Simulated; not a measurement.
# The cost of calculations on CH4B2

CH4B2 (SMILES BB=C) has 7 atoms, and is taken here as neutral and with spin multiplicity 1. A run at the CCSD(T)/def2-TZVPP level (149 basis functions) finished in 7.2 s, on 2 threads of an Arm Neoverse V2. Every run below took under ten seconds.

Neighbour distances: B–C 1.39 Å, B–B 1.60 Å, C–H 1.09 Å, B–H 1.19 Å. Single points, run with an electronic-structure code. Hardware for each run: 2 threads of an Arm Neoverse V2.
- PBE0 (def2-TZVPD, 147 functions; also forces): 1.4 s; energy −90.02177 hartree, HOMO–LUMO gap 4.66 eV, dipole 0.51 D
- CCSD(T) (def2-TZVPP, 149 functions; 3 frozen orbitals): 7.2 s; energy −89.91701 hartree, correlation energy −0.40536 hartree

No ratio is drawn from the two times, since the runs differ in settings.

Another geometry was used too. Neighbour distances: B–C 1.40 Å, B–B 1.58 Å, C–H 1.08 Å, B–H 1.18 Å. Single point, computed with an electronic-structure code. Settings: def2-SVP (62 functions); no search from other starts. r²SCAN-D4 took 0.64 s on 2 threads of an Arm Neoverse V2. Result: energy −89.98314 hartree.

The CCSD(T)/def2-TZVPP run was launched with `dft run input.yaml --threads 2 --pin off --max-ram 4350MiB --events-out events.jsonl --progress --plain --runs-dir runs`.

Each time is the wall time of a single run on a shared host, where other jobs can slow it. The times of the program are those of a development build of December 2026. Unless noted, its times include a search for a lower state from other starts. Results belong to these settings; their convergence is not shown here.
